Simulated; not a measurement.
The cost of calculations on Pd2Zn

The system is a crystal of composition Pd2Zn. A relaxation of cell and atoms at the r²SCAN level (6 atoms, 4×4×4 k mesh) took 21 s, on 1 thread of a virtual AMD Turin (Zen 5).

Starting cell: 6 atoms, space group Fd-3m, edges of 4.973 Å, angles of 60°, 14.49 Å³ per atom. Relaxations of cell and atoms, computed with an electronic-structure code. Settings: a 4×4×4 k mesh; no spin polarisation.

Method  Basis        Relaxed volume (Å³/atom)  Gap (eV)  Wall time  Hardware
PBE     PAW, 420 eV  16.63                     none      12 s       1 thread, Arm Neoverse V1
r²SCAN  PAW, 500 eV  16.06                     none      21 s       1 thread, virtual AMD Turin (Zen 5)

No cost ratio is given, since the runs differ in hardware and settings.

The r²SCAN run was launched with:
    dft run input.yaml --threads 1 --pin off --max-ram 3072MiB --backend cpu --events-out ev --progress --plain --runs-dir out

Each time is the wall time of a single run on a host shared with other jobs, which makes it rough. The times of the program are those of a development build of December 2026. Results belong to these settings; their convergence is not shown here.
